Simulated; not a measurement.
# Si2H7OF: results and run times by method

Si2H7OF has 11 atoms, and is taken here as neutral and with spin multiplicity 1. A run at the CCSD(T)/def2-TZVPP level (244 basis functions) finished in 30 s, on 4 threads of an AMD EPYC 9R45 (Zen 5). Every run below took under a minute.

Neighbour distances: Si–F 1.60 Å, Si–O 1.63 Å, Si–H 1.47 to 1.49 Å, O–H 0.96 Å. No bond of normal length joins SiH3OF and SiH4, which come within 3.07 Å. The geometry need not be a minimum. Single points, computed with an electronic-structure code. Hardware for each run: 4 threads of an AMD EPYC 9R45 (Zen 5).

| Method | Basis | Energy (hartree) | Correlation energy (hartree) | HOMO–LUMO gap (eV) | Wall time | Notes |
| --- | --- | --- | --- | --- | --- | --- |
| LDA | def2-TZVPP (244 functions) | −754.88165 | – | – | 0.45 s |  |
| PBE-D4 | def2-TZVPP (244 functions) | −757.96084 | – | – | 0.70 s |  |
| B97M-V | def2-TZVPP (244 functions) | −758.24296 | – | – | 2.6 s |  |
| r²SCAN-D4 | def2-TZVPP (244 functions) | −758.31762 | – | – | 1.1 s |  |
| HF | STO-3G (35 functions) | −747.15476 | – | – | 0.10 s |  |
| B3LYP-D4 | def2-TZVPP (244 functions) | −758.51732 | – | – | 0.90 s |  |
| PBE0-D4 | def2-TZVPP (244 functions) | −758.02586 | – | 9.64 | 1.0 s |  |
| ωB97M-V | def2-TZVPP (244 functions) | −758.34278 | – | – | 2.5 s |  |
| PBE-QIDH | def2-TZVPP (244 functions) | −757.83715 | – | – | 1.7 s | 12 frozen orbitals |
| MP2 | def2-QZVPP (464 functions) | −757.30586 | −0.82618 | – | 6.0 s | 12 frozen orbitals |
| RPA@PBE | def2-TZVPP (244 functions) | −757.68081 | −1.28895 | – | 1.6 s | 12 frozen orbitals |
| CCSD(T) | def2-TZVPP (244 functions) | −757.28344 | −0.83154 | – | 30 s | 12 frozen orbitals |

On like hardware and at like settings, PBE-QIDH/def2-TZVPP took about 0.65 times as long as B97M-V/def2-TZVPP, RPA@PBE/def2-TZVPP about 0.60 times and CCSD(T)/def2-TZVPP about 12 times. A ratio under one can come from fewer iterations or a quieter host. No ratio to B97M-V/def2-TZVPP is drawn for B3LYP-D4/def2-TZVPP or MP2/def2-QZVPP, because of different settings or a very short run.

The CCSD(T)/def2-TZVPP run was launched with `dft run in.yaml --threads 4 --pin off --events-out ev --progress --plain --max-ram 9574MiB`.

Each time is the wall time of a single run on a host shared with other jobs, which makes it rough. The program was a development build of December 2026, and later builds may differ in speed. Unless noted, its times include a search for a lower state from other starts. The results hold for the settings shown, and need not be converged.
